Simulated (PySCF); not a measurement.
Timings for C8H15NSi: PBE0 and B3LYP

C8H15NSi (SMILES C=C[Si](C=C)(C=C)NCC) has 25 atoms, and is taken here as neutral and with spin multiplicity 1. An NMR calculation at the B3LYP/pcSseg-1 level (252 basis functions) needed 67 s in PySCF, on 1 thread of an Arm Neoverse V1. Every run below took under five minutes.

Neighbour distances include: Si–N 1.74 Å, Si–C 1.87 to 1.88 Å, C–N 1.45 Å, C–C 1.34 to 1.52 Å. NMR calculations, run with PySCF 2.14.0 (with in-house routines). Settings: pcSseg-1 (252 functions); density fitting. Each run used 1 thread of an Arm Neoverse V1.

Method  Mean C shielding (ppm)  Mean H shielding (ppm)  HOMO–LUMO gap (eV)  Wall time  Notes
B3LYP   62.2                    27.08                   5.50                67 s
PBE0    67.5                    26.88                   5.91                89 s       also field gradients and fields on a grid

No cost ratio is given, since the runs differ in settings.

Each time is the wall time of a single run on a shared host, where other jobs can slow it. Results belong to these settings; their convergence is not shown here.
